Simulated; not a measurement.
# Hg3Zn at 2 levels of theory: results, times and hardware

The system is a crystal of composition Hg3Zn. A relaxation of cell and atoms at the r²SCAN level (4 atoms, 14×14×14 k mesh) took 12 min, on 1 thread of a virtual AMD Turin (Zen 5).

Starting cell: 4 atoms, space group I4/mmm, edges of 5.929 Å, angles of 136.6°, 136.6° and 63.1°, 24.31 Å³ per atom. Relaxations of cell and atoms, computed with an electronic-structure code. Settings: a 14×14×14 k mesh; no spin polarisation.
- PBE (plane waves to 420 eV with PAW; also fields on a grid): 5.9 min on 1 thread of an Intel Xeon Platinum 8488C (Sapphire Rapids); relaxed volume 24.69 Å³/atom, no gap
- r²SCAN (plane waves to 500 eV with PAW): 12 min on 1 thread of a virtual AMD Turin (Zen 5); relaxed volume 23.48 Å³/atom, no gap

No cost ratio is given, since the runs differ in hardware and settings.

The r²SCAN run was launched with `dft run input.yaml --threads 1 --pin off --max-ram 3072MiB --backend cpu --events-out ev --progress --plain --runs-dir out`.

Each time is the wall time of a single run on a host shared with other jobs, which makes it rough. The program was a development build of December 2026, and later builds may differ in speed. The results hold for the settings shown, and need not be converged.
